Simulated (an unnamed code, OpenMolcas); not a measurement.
# How long does CCSD(T) take for B2H2F2?

B2H2F2 (SMILES FBBF) has 6 atoms, and is taken here as neutral and with spin multiplicity 1. A run at the CCSD(T)/def2-TZVPP level (152 basis functions) finished in 8.5 s in the unnamed code, on 2 threads of an Arm Neoverse V2.

Neighbour distances: B–F 1.33 Å, B–B 1.71 Å, B–H 1.21 Å. Single points, run with the unnamed code. Each one ran with 2 threads of an Arm Neoverse V2.

| Method | Basis | Energy (hartree) | Correlation energy (hartree) | HOMO–LUMO gap (eV) | Dipole (D) | Wall time | Notes |
| --- | --- | --- | --- | --- | --- | --- | --- |
| LDA | def2-TZVPP (152 functions) | −248.90475 | – | 3.88 | – | 0.65 s |  |
| BLYP-D4 | def2-TZVPP (152 functions) | −250.72777 | – | 4.19 | – | 1.1 s |  |
| B97M-V | def2-TZVPP (152 functions) | −250.70702 | – | 4.73 | – | 4.8 s |  |
| r²SCAN-D4 | def2-TZVPP (152 functions) | −250.63907 | – | 4.76 | 0.73 | 2.3 s | also forces |
| HSE06-D4 | def2-TZVPP (152 functions) | −250.48319 | – | 5.81 | – | 1.5 s |  |
| LC-ωPBE | def2-TZVPP (152 functions) | −250.60629 | – | 11.79 | – | 1.2 s |  |
| PBE0-D4 | def2-TZVPP (152 functions) | −250.49505 | – | 6.61 | – | 1.3 s |  |
| PBE-QIDH | def2-TZVPP (152 functions) | −250.46272 | – | – | – | 2.4 s | 4 frozen orbitals |
| MP2 | def2-QZVPP (288 functions) | −250.35418 | −0.74608 | – | – | 7.0 s | 4 frozen orbitals |
| RPA@PBE | def2-TZVPP (152 functions) | −250.64117 | −1.08982 | – | – | 2.4 s | 4 frozen orbitals |
| CCSD(T) | def2-TZVPP (152 functions) | −250.32413 | −0.72738 | – | – | 8.5 s | 4 frozen orbitals |

At the same numerical settings on the same kind of machine, PBE-QIDH/def2-TZVPP took about 2.2 times as long as BLYP-D4/def2-TZVPP, RPA@PBE/def2-TZVPP about 2.1 times and CCSD(T)/def2-TZVPP about 7.7 times. No ratio to BLYP-D4/def2-TZVPP is drawn for r²SCAN-D4/def2-TZVPP or MP2/def2-QZVPP, since the runs differ in settings.

Another geometry was used too. Neighbour distances: B–F 1.32 Å, B–B 1.71 Å, B–H 1.18 Å. Single points, run with OpenMolcas 26.06. Settings: def2-SVPD (102 functions). Each run used 1 thread of an Arm Neoverse V1.

| Method | Energy (hartree) | Correlation energy (hartree) | HOMO–LUMO gap (eV) | Notes |
| --- | --- | --- | --- | --- |
| PBE | −250.18931 | – | 2.90 | also forces |
| r²SCAN | −250.33991 | – | 3.50 | also forces |
| HF | −249.29434 | – | 12.80 | also forces |
| PBE0 | −250.20201 | – | 5.42 | also forces |
| B2PLYP | −250.26819 | – | – | 4 frozen orbitals |
| MP2 | −249.84103 | −0.54669 | – | 4 frozen orbitals |
| CCSD(T) | −249.88087 | −0.58652 | – | 4 frozen orbitals; Cholesky decomposition |

The CCSD(T)/def2-TZVPP run was launched with `dft run in.yaml --threads 2 --pin off --events-out ev --progress --plain --max-ram 4352MiB`.

Times are wall-clock times, each measured once on a host shared with other jobs, which makes it rough. The unnamed code was a development build of December 2026, and later builds may differ in speed. Unless noted, its times include a search for a lower state from other starts. The results hold for the settings shown, and need not be converged.
